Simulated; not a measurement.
# GeSi2H4Se: results and run times by method

GeSi2H4Se (SMILES [SiH]#[Se]1=[GeH][SiH2]1) has 8 atoms, and is taken here as neutral and with spin multiplicity 1. A run at the r²SCAN-D4/def2-SVP level (120 basis functions) finished in 2.5 s, on 2 threads of an Arm Neoverse V2.

Neighbour distances include: Ge–Se 2.53 Å, Si–Se 2.31 to 2.41 Å, Ge–Si 2.39 Å, Ge–H 1.67 Å. Single points, computed with an electronic-structure code. Each one ran with 2 threads of an Arm Neoverse V2.
- r²SCAN-D4 (def2-SVP, 120 functions; no search from other starts): 2.5 s; energy −5059.13378 hartree
- HF (STO-3G, 58 functions): 0.36 s; energy −4998.80260 hartree

No cost ratio is given, since the runs differ in settings.

The r²SCAN-D4/def2-SVP run was launched with `dft run input.yaml --threads 2 --pin off --max-ram 4350MiB --events-out events.jsonl --progress --plain --runs-dir runs`.

Each time is the wall time of a single run on a shared host, where other jobs can slow it. The times of the program are those of a development build of December 2026. Unless noted, its times include a search for a lower state from other starts. The results hold for the settings shown, and need not be converged.
